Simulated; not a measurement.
# What PBE and PBE0 cost for H3Cl

H3Cl has 4 atoms, and is taken here as neutral and with spin multiplicity 1. A geometry optimisation at the PBE0-D4/cc-pVDZ level (33 basis functions) took 4.4 s, on 1 thread of an AMD EPYC 9R45 (Zen 5).

Neighbour distances at the start: Cl–H 1.28 Å. No bond of normal length joins HCl, H and H, which come within 0.78 Å. Geometry optimisations, run with an electronic-structure code.
- PBE-D4 (def2-SVP, 33 functions): 1.5 s on 2 threads of an Intel Xeon 6975P-C (Granite Rapids); energy −461.62472 hartree, dipole 1.27 D
- PBE0-D4 (cc-pVDZ, 33 functions; no search from other starts): 4.4 s on 1 thread of an AMD EPYC 9R45 (Zen 5); energy −461.81891 hartree, dipole 1.63 D

No cost ratio is given, since the runs differ in hardware and settings.

The PBE0-D4/cc-pVDZ run was launched with `dft run input.yaml --threads 1 --pin off --max-ram 2048MiB --backend cpu --events-out ev --progress --plain --runs-dir out`.

Each time is the wall time of a single run on a shared host, where other jobs can slow it. The program was a development build of December 2026, and later builds may differ in speed. Unless noted, its times include a search for a lower state from other starts. Results belong to these settings; their convergence is not shown here.
